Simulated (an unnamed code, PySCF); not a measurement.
# The cost of calculations on C3H8AlN

C3H8AlN (SMILES CC#[N+][AlH2-][CH3]) has 13 atoms, and is taken here as neutral and with spin multiplicity 1. A run at the CCSD(T)/def2-SVP level (114 basis functions) took 9.9 s in the unnamed code, on 2 threads of an Intel Xeon at 2.7 GHz.

Neighbour distances include: Al–N 2.06 Å, Al–C 1.98 Å, C–N 1.15 Å, C–C 1.45 Å. Single points, computed with the unnamed code. Hardware for each run: 2 threads of an Intel Xeon at 2.7 GHz.
- MP2 (def2-TZVPP, 278 functions; 9 frozen orbitals): 7.5 s; energy −415.49925 hartree, correlation energy −0.79143 hartree
- CCSD(T) (def2-SVP, 114 functions; 9 frozen orbitals): 9.9 s; energy −415.15527 hartree, correlation energy −0.72687 hartree

No ratio is drawn from the two times, since the runs differ in settings.

Another geometry was used too. Neighbour distances include: Al–N 2.01 Å, Al–C 2.00 Å, C–N 1.15 Å, C–C 1.42 Å. TDDFT calculation with polarisability, run with PySCF 2.14.0 (with in-house routines). Settings: def2-SVPD (168 functions); density fitting; PBE0 (6 singlets and 2 triplets). Result: lowest singlet excitation 4.91 eV, HOMO–LUMO gap 6.07 eV.

Neighbour distances include: Al–N 2.01 Å, Al–C 2.00 Å, C–N 1.15 Å, C–C 1.42 Å. Single point, run with the unnamed code. Settings: def2-SVP (114 functions); no search from other starts. r²SCAN-D4 took 2.8 s on 2 threads of an Intel Xeon at 2.7 GHz. Result: energy −415.95966 hartree.

The CCSD(T)/def2-SVP run was launched with `dft run input.yaml --threads 2 --pin off --max-ram 4350MiB --events-out events.jsonl --progress --plain --runs-dir runs`.

Times are wall-clock times, each measured once on a host shared with other jobs, which makes it rough. The unnamed code was a development build of December 2026, and later builds may differ in speed. Unless noted, its times include a search for a lower state from other starts. Results belong to these settings; their convergence is not shown here.
